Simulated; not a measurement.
What PBE and CCSD(T) cost for CH6FGeNS

CH6FGeNS (SMILES [NH2][GeH2][S]CF) has 11 atoms, and is taken here as neutral and with spin multiplicity 1. A run at the CCSD(T)/def2-TZVPP level (267 basis functions) finished in 6.5 s, on one NVIDIA H100 GPU and 2 threads of an AMD EPYC 7R13 (Zen 3). Every run below took under a minute.

Neighbour distances include: Ge–S 2.24 Å, Ge–N 1.83 Å, C–S 1.79 Å, C–F 1.38 Å. Single points, run with an electronic-structure code.

Method     Basis                       Energy (hartree)  Correlation energy (hartree)  HOMO–LUMO gap (eV)  Dipole (D)  Wall time  Hardware                                            Notes
PBE-D4     def2-TZVPP (267 functions)  −2670.93714       –                             5.30                0.45        4.6 s      2 threads, AMD EPYC 7R13 (Zen 3)                    also forces
r²SCAN-D4  def2-TZVPP (267 functions)  −2671.50302       –                             5.86                0.53        8.5 s      2 threads, AMD EPYC 7R13 (Zen 3)                    also forces
B3LYP-D4   def2-TZVPP (267 functions)  −2671.71403       –                             6.98                0.57        11 s       2 threads, AMD EPYC 7R13 (Zen 3)                    also forces
PBE0-D4    def2-TZVPP (267 functions)  −2671.03166       –                             7.51                –           7.5 s      2 threads, AMD EPYC 7R13 (Zen 3)
ωB97M-V    def2-TZVPP (267 functions)  −2671.42194       –                             11.55               0.59        22 s       2 threads, AMD EPYC 7R13 (Zen 3)                    also forces
B2PLYP     def2-TZVPP (267 functions)  −2671.00138       –                             –                   –           13 s       2 threads, AMD EPYC 7R13 (Zen 3)                    17 frozen orbitals
MP2        def2-QZVPP (510 functions)  −2669.73436       −1.40195                      –                   –           6.5 s      1 × NVIDIA H100 + 2 threads, AMD EPYC 7R13 (Zen 3)  17 frozen orbitals
CCSD(T)    def2-TZVPP (267 functions)  −2669.42117       −1.15091                      –                   –           6.5 s      1 × NVIDIA H100 + 2 threads, AMD EPYC 7R13 (Zen 3)  17 frozen orbitals

With matching settings and hardware, r²SCAN-D4/def2-TZVPP took about 1.9 times as long as PBE-D4/def2-TZVPP, and ωB97M-V/def2-TZVPP about 4.7 times. No ratio to PBE-D4/def2-TZVPP is drawn for the other higher levels, because of different hardware or settings or possibly different loads on the hosts.

Neighbour distances at the start include: Ge–S 2.28 Å, Ge–N 1.85 Å, C–S 1.82 Å, C–F 1.39 Å. Geometry optimisation, computed with an electronic-structure code. Settings: def2-TZVP (214 functions). PBE0-D4 took 20 s on one NVIDIA H100 GPU and 2 threads of an AMD EPYC 7R13 (Zen 3). Result: energy −2671.02862 hartree, dipole 0.56 D.

The CCSD(T)/def2-TZVPP run was launched with:
    dft run in.yaml --threads 2 --pin off --events-out ev --progress --plain --max-ram 22528MiB --backend cuda --devices 0, --max-vram 18GiB

Times are wall-clock times, each measured once on a shared host, where other jobs can slow it. Other jobs may have used the GPU too. The program was a development build of December 2026, and later builds may differ in speed. Unless noted, its times include a search for a lower state from other starts. The results hold for the settings shown, and need not be converged.
